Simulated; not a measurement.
# C4H4BN3: results and run times by method

C4H4BN3 (SMILES Bn1ccc(C#N)n1) has 12 atoms, and is taken here as neutral and with spin multiplicity 1. A run at the CCSD(T)/def2-SVP level (132 basis functions) needed 21 s, on 2 threads of an Intel Xeon Platinum 8375C (Ice Lake).

Neighbour distances include: N–N 1.35 Å, C–N 1.16 to 1.38 Å, C–C 1.36 to 1.43 Å, B–N 1.43 Å. Single points, computed with an electronic-structure code. Hardware for each run: 2 threads of an Intel Xeon Platinum 8375C (Ice Lake).

| Method | Basis | Energy (hartree) | Correlation energy (hartree) | Wall time | Notes |
| --- | --- | --- | --- | --- | --- |
| MP2 | def2-TZVPP (304 functions) | −343.23465 | −1.29730 | 11 s | 8 frozen orbitals |
| CCSD(T) | def2-SVP (132 functions) | −342.69758 | −1.14762 | 21 s | 8 frozen orbitals |

No cost ratio is given, since the runs differ in settings.

Another geometry was used too. Neighbour distances include: N–N 1.34 Å, C–N 1.15 to 1.38 Å, C–C 1.36 to 1.43 Å, B–N 1.42 Å. Single point, run with an electronic-structure code. Settings: def2-SVP (132 functions); no search from other starts. r²SCAN-D4 took 2.1 s on 2 threads of an Intel Xeon Platinum 8375C (Ice Lake). Result: energy −343.45250 hartree, HOMO–LUMO gap 4.34 eV.

The CCSD(T)/def2-SVP run was launched with `dft run input.yaml --threads 2 --pin off --max-ram 5220MiB --events-out events.jsonl --progress --plain --runs-dir runs`.

Each time is the wall time of a single run on a shared host, where other jobs can slow it. The times of the program are those of a development build of December 2026. Unless noted, its times include a search for a lower state from other starts. Results belong to these settings; their convergence is not shown here.
